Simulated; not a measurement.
# Timings for AlGeH4I: PBE0 and CCSD(T)

AlGeH4I has 7 atoms, and is taken here as neutral and with spin multiplicity 1. A run at the CCSD(T)/def2-TZVP level (159 basis functions) took 57 s, on 2 threads of an Arm Neoverse V2. Every run below took under a minute.

Neighbour distances: Al–I 2.48 Å, Al–Ge 2.64 Å, Ge–H 1.59 to 1.72 Å, Al–H 1.58 to 1.77 Å. Single points, computed with an electronic-structure code. Settings: core potential. Each one ran with 2 threads of an Arm Neoverse V2.

| Method | Basis | Energy (hartree) | Correlation energy (hartree) | HOMO–LUMO gap (eV) | Dipole (D) | Wall time | Notes |
| --- | --- | --- | --- | --- | --- | --- | --- |
| PBE0 | def2-TZVPD (192 functions) | −2619.22451 | – | 5.38 | 1.51 | 6.6 s | also forces |
| CCSD(T) | def2-TZVP (159 functions) | −2617.16649 | −0.85040 | – | – | 57 s | 18 frozen orbitals |

No ratio is drawn from the two times, since the runs differ in settings.

The CCSD(T)/def2-TZVP run was launched with `dft run input.yaml --threads 2 --pin off --max-ram 4350MiB --events-out events.jsonl --progress --plain --runs-dir runs`.

Times are wall-clock times, each measured once on a host shared with other jobs, which makes it rough. The program was a development build of December 2026, and later builds may differ in speed. Unless noted, its times include a search for a lower state from other starts. The results hold for the settings shown, and need not be converged.
